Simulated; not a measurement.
# C2H5AlCaO: results and run times by method

C2H5AlCaO (SMILES C=C[O][AlH][CaH]) has 10 atoms, and is taken here as neutral and with spin multiplicity 1. A run at the r²SCAN-D4/def2-SVP level (109 basis functions) needed 2.2 s, on 2 threads of an Arm Neoverse V2.

Neighbour distances include: Ca–Al 2.71 Å, Al–O 1.69 Å, C–O 1.34 Å, C–C 1.32 Å. Single points, computed with an electronic-structure code. Each one ran with 2 threads of an Arm Neoverse V2.

| Method | Basis | Energy (hartree) | Wall time | Notes |
| --- | --- | --- | --- | --- |
| r²SCAN-D4 | def2-SVP (109 functions) | −1073.97476 | 2.2 s | no search from other starts |
| HF | STO-3G (42 functions) | −1060.43630 | 0.20 s |  |

No cost ratio is given, since the runs differ in settings.

The r²SCAN-D4/def2-SVP run was launched with `dft run input.yaml --threads 2 --pin off --max-ram 4350MiB --events-out events.jsonl --progress --plain --runs-dir runs`.

Each time is the wall time of a single run on a host shared with other jobs, which makes it rough. The times of the program are those of a development build of December 2026. Unless noted, its times include a search for a lower state from other starts. The results hold for the settings shown, and need not be converged.
